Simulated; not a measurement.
# CKOP at 2 levels of theory: results, times and hardware

CKOP (SMILES O=C=[P][K]) has 4 atoms, and is taken here as neutral and with spin multiplicity 1. A run at the r²SCAN-D4/def2-SVP level (70 basis functions) needed 3.6 s, on 1 thread of an AMD EPYC (Zen 3). Every run below took under ten seconds.

Neighbour distances: K–P 2.91 Å, C–P 1.60 Å, C–O 1.18 Å. Single points, run with an electronic-structure code. Hardware for each run: 1 thread of an AMD EPYC (Zen 3).

| Method | Basis | Energy (hartree) | Wall time | Notes |
| --- | --- | --- | --- | --- |
| r²SCAN-D4 | def2-SVP (70 functions) | −1054.24168 | 3.6 s | no search from other starts |
| HF | STO-3G (32 functions) | −1041.19772 | 0.48 s |  |

No ratio is drawn from the two times, since the runs differ in settings.

The r²SCAN-D4/def2-SVP run was launched with `dft run input.yaml --threads 1 --pin off --max-ram 2610MiB --events-out events.jsonl --progress --plain --runs-dir runs`.

Each time is the wall time of a single run on a shared host, where other jobs can slow it. The times of the program are those of a development build of December 2026. Unless noted, its times include a search for a lower state from other starts. Results belong to these settings; their convergence is not shown here.
